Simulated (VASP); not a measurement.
# How long does r²SCAN take for Cd16S15I?

The system is a supercell of composition Cd16S15I with a charge of +1 per cell. A run at the r²SCAN level (32 atoms, 3×3×2 k mesh) finished in 4.6 min in VASP, on one NVIDIA H100 GPU and 4 MPI ranks on an AMD EPYC 7R13 (Zen 3).

Cell: 32 atoms, edges of 8.338, 8.338 and 13.559 Å, angles of 90°, 90° and 120°, 25.51 Å³ per atom. Single points with forces and stress, computed with VASP 6.6.1. Settings: a 3×3×2 k mesh; no spin polarisation.
- PBE (plane waves to 520 eV with PAW (Cd, I, S)): 13 min with 1 MPI rank on an Intel Xeon 6975P-C (Granite Rapids); largest force 0.031 eV/Å
- r²SCAN (plane waves to 440 eV with PAW (Cd, I, S); also field gradients): 4.6 min on one NVIDIA H100 GPU and 4 MPI ranks on an AMD EPYC 7R13 (Zen 3); largest force 0.024 eV/Å

No cost ratio is given, since the runs differ in hardware and settings. The time of r²SCAN includes a first step with PBE, which took 2.3 min.

Each step of the r²SCAN run was launched with `mpirun -np 4 vasp_std > vasp.out`.

Each time is the wall time of a single run on a host shared with other jobs, which makes it rough. Other jobs may have used the GPU too. Results belong to these settings; their convergence is not shown here.
